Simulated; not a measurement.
# NiAl47N48 at 2 levels of theory: results, times and hardware

The system is a supercell of composition NiAl47N48. A run at the HSE06 level (96 atoms, 1×1×1 shifted k mesh) finished in 30 s, on one NVIDIA GB200 GPU and 8 threads of an Arm Neoverse V2.

Cell: 96 atoms, edges of 9.341, 10.787 and 9.967 Å, angles of 90°, 10.46 Å³ per atom. Single points with forces, populations and analysis of states, run with an electronic-structure code. Settings: a 1×1×1 shifted k mesh; spin-polarised; symmetry off. Hardware for each run: one NVIDIA GB200 GPU and 8 threads of an Arm Neoverse V2.

| Method | Basis | Gap (eV) | Largest force (eV/Å) | Net moment (μB) | Wall time |
| --- | --- | --- | --- | --- | --- |
| r²SCAN | PAW, 500 eV | 1.70 | 0.160 | 3.00 | 5.8 s |
| HSE06 | PAW, 420 eV | 3.07 | 0.104 | 3.00 | 30 s |

No cost ratio is given, since the runs differ in settings.

The HSE06 run was launched with `dft run in.yaml --threads 8 --pin off --max-ram 118750MiB --runs-dir r --events-out ev --progress --plain --backend cuda --devices 0, --max-vram 170GiB`.

Times are wall-clock times, each measured once on a host shared with other jobs, which makes it rough. Other jobs may have used the GPU too. The times of the program are those of a development build of December 2026. With spin, its times can include a search for a lower state. Gaps lie between the cell's highest filled and lowest empty level on the k mesh. Results belong to these settings; their convergence is not shown here.
